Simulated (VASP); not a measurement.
# The cost of calculations on RbBH4

The system is a crystal of composition RbBH4. A run at the r²SCAN level (12 atoms, 5×5×7 k mesh) needed 3.7 min in VASP, with 1 MPI rank on an Intel Xeon Platinum 8375C (Ice Lake).

Cell: 12 atoms, space group P4/nmm, edges of 5.612, 5.612 and 4.089 Å, angles of 90°, 10.73 Å³ per atom. Single points with forces, stress and field gradients, computed with VASP 6.6.1. Settings: a 5×5×7 k mesh; no spin polarisation. Each one ran with 1 MPI rank on an Intel Xeon Platinum 8375C (Ice Lake).

| Method | Basis | Gap (eV) | Pressure (GPa) | Largest force (eV/Å) | Wall time |
| --- | --- | --- | --- | --- | --- |
| PBE | PAW (B, H, Rb_sv), 420 eV | 6.28 | 4.2 | 0.007 | 84 s |
| r²SCAN | PAW (B, H, Rb_sv), 460 eV | 6.85 | 3.2 | 0.091 | 3.7 min |

No cost ratio is given, since the runs differ in settings. The time of r²SCAN includes a first step with PBE, which took 74 s.

Each step of the r²SCAN run was launched with `mpirun -np 1 vasp_std > vasp.out`.

Each time is the wall time of a single run on a host shared with other jobs, which makes it rough. Gaps are read on the k mesh, which can miss the band edges. The results hold for the settings shown, and need not be converged.
